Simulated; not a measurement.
The cost of calculations on C2H7NbO2

C2H7NbO2 has 12 atoms, and is taken here with a charge of +1 and with spin multiplicity 2. A run at the ωB97X/def2-TZVP level (206 basis functions) took 11 s, on 8 threads of an AMD EPYC 7B13 (Zen 3).

Neighbour distances: Nb–O 1.76 to 1.91 Å, Nb–C 1.88 to 2.36 Å, O–H 1.16 Å, C–H 0.86 to 1.23 Å. No bond of normal length joins C2H6NbO2 and H, which come within 1.46 Å. The geometry need not be a minimum. Single point with forces, run with an electronic-structure code. Settings: def2-TZVP (206 functions); unrestricted; core potential. ωB97X took 11 s on 8 threads of an AMD EPYC 7B13 (Zen 3). Result: energy −287.42569 hartree.

Another geometry was used too. Neighbour distances: Nb–O 1.78 to 1.99 Å, Nb–C 2.26 Å, O–H 1.01 Å, C–H 1.15 Å. The geometry need not be a minimum. Single point, computed with an electronic-structure code. Settings: cc-pVTZ-DK (295 functions); unrestricted. wPBEh took 30 s on 8 threads of an AMD EPYC 7B13 (Zen 3). Result: energy −4049.63276 hartree.

The ωB97X/def2-TZVP run was launched with:
    dft run in.yaml --threads 8 --pin off --events-out ev --progress --plain --max-ram 18278MiB

Times are wall-clock times, each measured once on a shared host, where other jobs can slow it. The program was a development build of December 2026, and later builds may differ in speed. Unless noted, its times include a search for a lower state from other starts. The results hold for the settings shown, and need not be converged.
